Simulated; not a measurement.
# How long does HSE06 take for CdZnO2?

The system is a periodic cell of composition CdZnO2. A run at the HSE06 level (16 atoms, 4×4×4 k mesh) finished in 2.9 min, on 8 threads of an AMD EPYC 9R45 (Zen 5). Every run below took under five minutes.

Starting cell: 16 atoms, space group P1, edges of 6.523, 6.523 and 6.910 Å, angles of 105.4°, 105.4° and 116°, 14.30 Å³ per atom. Relaxations of cell and atoms, computed with an electronic-structure code. Settings: a 4×4×4 k mesh; no spin polarisation.

| Method | Basis | Relaxed volume (Å³/atom) | Gap (eV) | Wall time | Hardware |
| --- | --- | --- | --- | --- | --- |
| PBE | PAW (an earlier set), 420 eV | 14.43 | 0.12 | 96 s | 8 threads, Arm Neoverse V1 |
| PBEsol | PAW (an earlier set), 420 eV | 13.77 | 0.05 | 1.9 min | 8 threads, Arm Neoverse V1 |
| r²SCAN | PAW (an earlier set), 500 eV | 13.85 | 0.50 | 3.5 min | 8 threads, Intel Xeon Platinum 8259CL (Cascade Lake) |

No ratio to PBE is drawn for r²SCAN, since the runs differ in hardware and settings.

Another cell: 16 atoms, space group P1, edges of 6.387, 6.424 and 6.838 Å, angles of 105.3°, 104.8° and 115.9°, 13.75 Å³ per atom. Single point with forces, stress, bands on a path and fields on a grid, run with an electronic-structure code. Settings: plane waves to 420 eV with PAW; a 4×4×4 k mesh; no spin polarisation. HSE06 took 2.9 min on 8 threads of an AMD EPYC 9R45 (Zen 5). Result: gap 1.60 eV, pressure 1.7 GPa, largest force 0.163 eV/Å.

The HSE06 run was launched with `dft run input.yaml --threads 8 --pin off --max-ram 24576MiB --backend cpu --events-out ev --progress --plain --runs-dir out`.

Times are wall-clock times, each measured once on a host shared with other jobs, which makes it rough. The times of the program are those of a development build of December 2026. Gaps are read on the k mesh, which can miss the band edges. The results hold for the settings shown, and need not be converged.
